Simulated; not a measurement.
# Na3Sr3AlP4 at 2 levels of theory: results, times and hardware

The system is a periodic cell of composition Na3Sr3AlP4. A run at the r²SCAN level (22 atoms, 4×4×4 k mesh) needed 80 s, on 1 thread of an Intel Xeon Platinum 8488C (Sapphire Rapids).

Cell: 22 atoms, space group P6_3mc, edges of 9.437, 9.437 and 7.398 Å, angles of 90°, 90° and 120°, 25.94 Å³ per atom. Single points with forces, stress, populations and field gradients, computed with an electronic-structure code. Settings: a 4×4×4 k mesh; no spin polarisation. Each run used 1 thread of an Intel Xeon Platinum 8488C (Sapphire Rapids).
- PBE (plane waves to 420 eV with PAW): 43 s; gap 1.13 eV, pressure −0.1 GPa, largest force 0.060 eV/Å
- r²SCAN (plane waves to 500 eV with PAW): 80 s; gap 1.47 eV, pressure −0.5 GPa, largest force 0.084 eV/Å

No cost ratio is given, since the runs differ in settings.

The r²SCAN run was launched with `dft run input.yaml --threads 1 --pin off --max-ram 2560MiB --backend cpu --events-out ev --progress --plain --runs-dir out`.

Times are wall-clock times, each measured once on a host shared with other jobs, which makes it rough. The times of the program are those of a development build of December 2026. Gaps are read on the k mesh, which can miss the band edges. Results belong to these settings; their convergence is not shown here.
